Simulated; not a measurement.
# How long does CCSD(T) take for C6H4OS?

C6H4OS (SMILES C#Cc1sccc1O) has 12 atoms, and is taken here as neutral and with spin multiplicity 1. A run at the CCSD(T)/def2-SVP level (136 basis functions) finished in 6.3 s, on 4 threads of an Intel Xeon 6975P-C (Granite Rapids). Every run below took under ten seconds.

Neighbour distances include: C–S 1.73 to 1.76 Å, C–O 1.35 Å, C–C 1.23 to 1.43 Å, O–H 0.98 Å. Single points, computed with an electronic-structure code. Each one ran with 4 threads of an Intel Xeon 6975P-C (Granite Rapids).
- MP2 (def2-TZVPP, 315 functions; 12 frozen orbitals): 5.1 s; energy −703.30734 hartree, correlation energy −1.34161 hartree
- CCSD(T) (def2-SVP, 136 functions; 12 frozen orbitals): 6.3 s; energy −702.65078 hartree, correlation energy −1.17241 hartree

No cost ratio is given, since the runs differ in settings.

Another geometry was used too. Neighbour distances include: C–S 1.72 to 1.74 Å, C–O 1.35 Å, C–C 1.20 to 1.42 Å, O–H 0.97 Å. Single point, computed with an electronic-structure code. Settings: def2-SVP (136 functions); no search from other starts. r²SCAN-D4 took 0.90 s on 4 threads of an Intel Xeon 6975P-C (Granite Rapids). Result: energy −703.83241 hartree.

The CCSD(T)/def2-SVP run was launched with `dft run input.yaml --threads 4 --pin off --max-ram 7830MiB --events-out events.jsonl --progress --plain --runs-dir runs`.

Times are wall-clock times, each measured once on a shared host, where other jobs can slow it. The program was a development build of December 2026, and later builds may differ in speed. Unless noted, its times include a search for a lower state from other starts. Results belong to these settings; their convergence is not shown here.
